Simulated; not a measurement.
# What HF and r²SCAN cost for C2H2LiNaSi

C2H2LiNaSi has 7 atoms, and is taken here as neutral and with spin multiplicity 1. A run at the r²SCAN-D4/def2-SVP level (80 basis functions) finished in 1.5 s, on 2 threads of an Arm Neoverse V2.

Neighbour distances include: Na–Si 2.73 Å, Si–C 1.87 to 2.05 Å, Na–C 2.38 Å, Li–Si 2.86 Å. Single points, run with an electronic-structure code. Each one ran with 2 threads of an Arm Neoverse V2.

| Method | Basis | Energy (hartree) | Wall time | Notes |
| --- | --- | --- | --- | --- |
| r²SCAN-D4 | def2-SVP (80 functions) | −536.27835 | 1.5 s | no search from other starts |
| HF | STO-3G (35 functions) | −528.65164 | 0.14 s |  |

No ratio is drawn from the two times, since the runs differ in settings.

The r²SCAN-D4/def2-SVP run was launched with `dft run input.yaml --threads 2 --pin off --max-ram 4350MiB --events-out events.jsonl --progress --plain --runs-dir runs`.

Each time is the wall time of a single run on a host shared with other jobs, which makes it rough. The times of the program are those of a development build of December 2026. Unless noted, its times include a search for a lower state from other starts. The results hold for the settings shown, and need not be converged.
